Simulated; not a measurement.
# The cost of calculations on CHAlNaSi

CHAlNaSi (SMILES [Na][si]1[cH][Al+]1) has 5 atoms, and is taken here with a charge of +1 and with spin multiplicity 3, which need not be its ground state. A run at the r²SCAN-D4/def2-SVP level (70 basis functions) took 11 s, on 1 thread of an AMD EPYC (Zen 3). Every run below took under a minute.

Neighbour distances include: Al–Si 2.55 Å, Na–Si 3.01 Å, Si–C 1.81 Å, Al–C 1.94 Å. Single points, computed with an electronic-structure code. Settings: unrestricted. Hardware for each run: 1 thread of an AMD EPYC (Zen 3).

| Method | Basis | Energy (hartree) | Wall time | Notes |
| --- | --- | --- | --- | --- |
| r²SCAN-D4 | def2-SVP (70 functions) | −732.26000 | 11 s | no search from other starts |
| HF | STO-3G (33 functions) | −722.21309 | 7.0 s |  |

No cost ratio is given, since the runs differ in settings. ⟨S²⟩ of the unrestricted determinant reaches 2.45, against 2.00 for a pure spin state. A busy host probably lengthened the run of HF/STO-3G.

The r²SCAN-D4/def2-SVP run was launched with `dft run input.yaml --threads 1 --pin off --max-ram 2610MiB --events-out events.jsonl --progress --plain --runs-dir runs`.

Times are wall-clock times, each measured once on a host shared with other jobs, which makes it rough. The program was a development build of December 2026, and later builds may differ in speed. Unless noted, its times include a search for a lower state from other starts. The results hold for the settings shown, and need not be converged.
